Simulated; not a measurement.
# MnIr at 3 levels of theory: results, times and hardware

The system is a crystal of composition MnIr. A relaxation of cell and atoms at the r²SCAN level (2 atoms, 6×6×6 k mesh) needed 46 s, on 1 thread of an Intel Xeon Platinum 8488C (Sapphire Rapids). Every run below took under five minutes.

Starting cell: 2 atoms, space group P4/mmm, edges of 2.663, 2.663 and 3.664 Å, angles of 90°, 12.99 Å³ per atom. Relaxations of cell and atoms, computed with an electronic-structure code. Further output: populations. Settings: spin-polarised.

| Method | Basis | k mesh | Relaxed volume (Å³/atom) | Gap (eV) | Net moment (μB) | Wall time | Hardware | Notes |
| --- | --- | --- | --- | --- | --- | --- | --- | --- |
| PBE | PAW, 420 eV | 20×20×16 | 12.92 | none | 1.22 | 1.8 min | 1 thread, Intel Xeon 6975P-C (Granite Rapids) | also fields on a grid |
| PBEsol | PAW, 420 eV | 8×8×6 | 12.48 | none | 1.15 | 23 s | 1 thread, Intel Xeon Platinum 8259CL (Cascade Lake) |  |
| r²SCAN | PAW, 500 eV | 6×6×6 | 13.90 | none | 4.04 | 46 s | 1 thread, Intel Xeon Platinum 8488C (Sapphire Rapids) |  |

No ratio to PBE is drawn for r²SCAN, since the runs differ in hardware and settings.

The r²SCAN run was launched with `dft run input.yaml --threads 1 --pin off --max-ram 3072MiB --backend cpu --events-out ev --progress --plain --runs-dir out`.

Each time is the wall time of a single run on a host shared with other jobs, which makes it rough. The program was a development build of December 2026, and later builds may differ in speed. With spin, its times can include a search for a lower state. Some runs may not have reached the lowest state. Results belong to these settings; their convergence is not shown here.
